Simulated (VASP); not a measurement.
What PBE and r²SCAN cost for RbGe

The system is a crystal of composition RbGe. A run at the r²SCAN-D4 level (2 atoms, 8×8×8 k mesh) needed 3.0 min in VASP, with 1 MPI rank on an AMD EPYC (Zen 5).

Cell: 2 atoms, space group Fm-3m, edges of 5.081 Å, angles of 60°, 46.39 Å³ per atom. Single points, computed with VASP 6.6.1.

Method     Basis                      k mesh    Gap (eV)  Pressure (GPa)  Net moment (μB)  Wall time  Hardware                           Notes
PBE-D4     PAW (Ge_d, Rb_sv), 520 eV  6×6×6     none      −0.3            –                19 s       1 MPI rank, AMD EPYC 9R14 (Zen 4)  no spin polarisation
PBEsol     PAW (Ge_d, Rb_sv), 500 eV  12×12×12  none      −0.6            1.31             3.6 min    1 MPI rank, Intel Xeon             spin-polarised; also populations
r²SCAN-D4  PAW (Ge_d, Rb_sv), 550 eV  8×8×8     none      −0.3            –                3.0 min    1 MPI rank, AMD EPYC (Zen 5)       no spin polarisation; also fields on a grid

No ratio to PBE-D4 is drawn for r²SCAN-D4, since the runs differ in hardware and settings. The time of r²SCAN-D4 includes a first step with PBE, which took 30 s.

Starting cell: 2 atoms, space group I4mm, edges of 5.081 Å, angles of 60°, 46.39 Å³ per atom. Relaxation of the atoms, computed with VASP 6.6.1. Settings: plane waves to 520 eV with PAW (Ge_d, Rb_sv); a 4×4×4 k mesh; no spin polarisation. r²SCAN took 5.2 min with 1 MPI rank on an AMD EPYC 7R43 (Zen 3). Result: no gap.

The time of r²SCAN includes a first step with PBE, which took 13 s.

Each step of the r²SCAN-D4 run was launched with:
    mpirun -np 1 vasp_std > vasp.out

Times are wall-clock times, each measured once on a shared host, where other jobs can slow it. Results belong to these settings; their convergence is not shown here.
